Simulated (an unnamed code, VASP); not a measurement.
# How long does r²SCAN take for CaMgF4?

The system is a crystal of composition CaMgF4. A relaxation of cell and atoms at the r²SCAN+rVV10 level (6 atoms, 6×6×6 k mesh) needed 12 min in VASP, with 1 MPI rank on an Intel Xeon.

Starting cell: 6 atoms, space group F-43m, edges of 4.643 Å, angles of 60°, 11.79 Å³ per atom. Relaxation of cell and atoms, run with VASP 6.6.1. Settings: plane waves to 660 eV with PAW (Ca_sv, F, Mg); a 6×6×6 k mesh; no spin polarisation. r²SCAN+rVV10 took 12 min with 1 MPI rank on an Intel Xeon. Result: relaxed volume 11.54 Å³/atom, no gap.

The time of r²SCAN+rVV10 includes a first relaxation with PBE, which took 2.2 min.

Starting cell: 6 atoms, space group F-43m, edges of 5.005 Å, angles of 60°, 14.77 Å³ per atom. Relaxation of cell and atoms, computed with the unnamed code. Settings: plane waves to 420 eV with PAW; a 4×4×4 k mesh; no spin polarisation; PBE. Result: relaxed volume 12.42 Å³/atom, no gap.

Each step of the r²SCAN+rVV10 run was launched with `mpirun -np 1 vasp_std > vasp.out`.

Each time is the wall time of a single run on a shared host, where other jobs can slow it. The unnamed code was a development build of December 2026. The results hold for the settings shown, and need not be converged.
